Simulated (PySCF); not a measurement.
Timings for C6H11N: PW91, PBE0 and more

C6H11N (SMILES C1CC(N2CC2)C1) has 18 atoms, and is taken here as neutral and with spin multiplicity 1. An NMR calculation at the PBE0/pcSseg-1 level (174 basis functions) finished in 24 s in PySCF, on 1 thread of an Arm Neoverse V1.

Neighbour distances: C–N 1.44 Å, C–C 1.48 to 1.54 Å, C–H 1.08 to 1.10 Å. NMR calculations, run with PySCF 2.14.0 (with in-house routines). Settings: density fitting. Each one ran with 1 thread of an Arm Neoverse V1.

Method     Basis                     Mean C shielding (ppm)  Mean H shielding (ppm)  HOMO–LUMO gap (eV)  Wall time  Notes
PW91       def2-SVP (153 functions)  161.6                   30.11                   5.91                28 s       also field gradients
BHandHLYP  pcSseg-1 (174 functions)  156.1                   30.21                   10.09               22 s
PBE0       pcSseg-1 (174 functions)  155.7                   29.99                   8.06                24 s       also field gradients

No ratio to PW91/def2-SVP is drawn for BHandHLYP/pcSseg-1 or PBE0/pcSseg-1, since the runs differ in settings.

Times are wall-clock times, each measured once on a host shared with other jobs, which makes it rough. The results hold for the settings shown, and need not be converged.
